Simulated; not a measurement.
# The cost of calculations on Al15SiN16

The system is a supercell of composition Al15SiN16 with a charge of −1 per cell. A run at the HSE06 level (32 atoms, 1×1×1 shifted k mesh) finished in 4.9 s, on one NVIDIA H100 GPU and 2 threads of an AMD EPYC 7R13 (Zen 3), building on an earlier run.

Cell: 32 atoms, edges of 6.260, 6.260 and 10.035 Å, angles of 90°, 90° and 120°, 10.64 Å³ per atom. Single points with forces, computed with an electronic-structure code. Settings: a 1×1×1 shifted k mesh; no spin polarisation. Hardware for each run: one NVIDIA H100 GPU and 2 threads of an AMD EPYC 7R13 (Zen 3).

| Method | Basis | Gap (eV) | Largest force (eV/Å) | Wall time | Notes |
| --- | --- | --- | --- | --- | --- |
| PBE | PAW (an earlier set), 550 eV | 1.28 | 0.022 | 1.9 s |  |
| r²SCAN | PAW (an earlier set), 500 eV | 1.57 | 0.210 | 2.1 s |  |
| HSE06 | PAW (an earlier set), 420 eV | 2.04 | 0.228 | 4.9 s | started from an earlier run; also populations and analysis of states |

No ratio to PBE is drawn for r²SCAN or HSE06, since the runs differ in settings. At one k point in this cell, the results of HSE06 may be off.

Times are wall-clock times, each measured once on a shared host, where other jobs can slow it. Other jobs may have used the GPU too. The program was a development build of December 2026, and later builds may differ in speed. Gaps lie between the cell's highest filled and lowest empty level on the k mesh. The 1×1×1 mesh is coarse, and a denser one would cost more. The results hold for the settings shown, and need not be converged.
